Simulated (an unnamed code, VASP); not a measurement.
# The cost of calculations on ZnS

The system is a crystal of composition ZnS. A relaxation of cell and atoms at the r²SCAN+rVV10 level (4 atoms, 10×10×10 k mesh) finished in 3.1 min in the unnamed code, on 2 threads of an Arm Neoverse V1.

Starting cell: 4 atoms, space group I4/mmm, edges of 7.298 Å, angles of 152.7°, 152.7° and 39°, 20.44 Å³ per atom. Relaxation of cell and atoms, run with the unnamed code. Further output: fields on a grid. Settings: plane waves to 500 eV with PAW; a 10×10×10 k mesh; no spin polarisation. r²SCAN+rVV10 took 3.1 min on 2 threads of an Arm Neoverse V1. Result: relaxed volume 19.45 Å³/atom, gap 0.47 eV.

The cell is the same as at the start above. Single point with forces and stress, computed with VASP 6.6.1. Settings: plane waves to 520 eV with PAW (S, Zn); an 8×8×8 k mesh; no spin polarisation; PBEsol. Result: gap 0.31 eV, pressure 0.2 GPa, largest force 0.031 eV/Å.

The r²SCAN+rVV10 run was launched with `dft run input.yaml --threads 2 --pin off --max-ram 2211MiB --backend cpu --events-out ev --progress --plain --runs-dir out`.

Each time is the wall time of a single run on a host shared with other jobs, which makes it rough. The times of the unnamed code are those of a development build of December 2026. Gaps are read on the k mesh, which can miss the band edges. The results hold for the settings shown, and need not be converged.
